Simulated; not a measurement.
Timings for C5H6BCl: HF and r²SCAN

C5H6BCl (SMILES CC1=CBC(Cl)=C1) has 13 atoms, and is taken here as neutral and with spin multiplicity 1. A run at the r²SCAN-D4/def2-SVP level (132 basis functions) finished in 1.6 s, on 2 threads of an Intel Xeon 6975P-C (Granite Rapids). Every run below took under ten seconds.

Neighbour distances include: C–Cl 1.72 Å, C–C 1.34 to 1.49 Å, B–C 1.54 to 1.60 Å, C–H 1.08 to 1.09 Å. Single points, run with an electronic-structure code. Each run used 2 threads of an Intel Xeon 6975P-C (Granite Rapids).

Method     Basis                     Energy (hartree)  HOMO–LUMO gap (eV)  Wall time  Notes
r²SCAN-D4  def2-SVP (132 functions)  −678.66618        1.74                1.6 s      no search from other starts
HF         STO-3G (45 functions)     −669.41062        –                   0.28 s

No cost ratio is given, since the runs differ in settings.

The r²SCAN-D4/def2-SVP run was launched with:
    dft run input.yaml --threads 2 --pin off --max-ram 5220MiB --events-out events.jsonl --progress --plain --runs-dir runs

Times are wall-clock times, each measured once on a host shared with other jobs, which makes it rough. The program was a development build of December 2026, and later builds may differ in speed. Unless noted, its times include a search for a lower state from other starts. The results hold for the settings shown, and need not be converged.
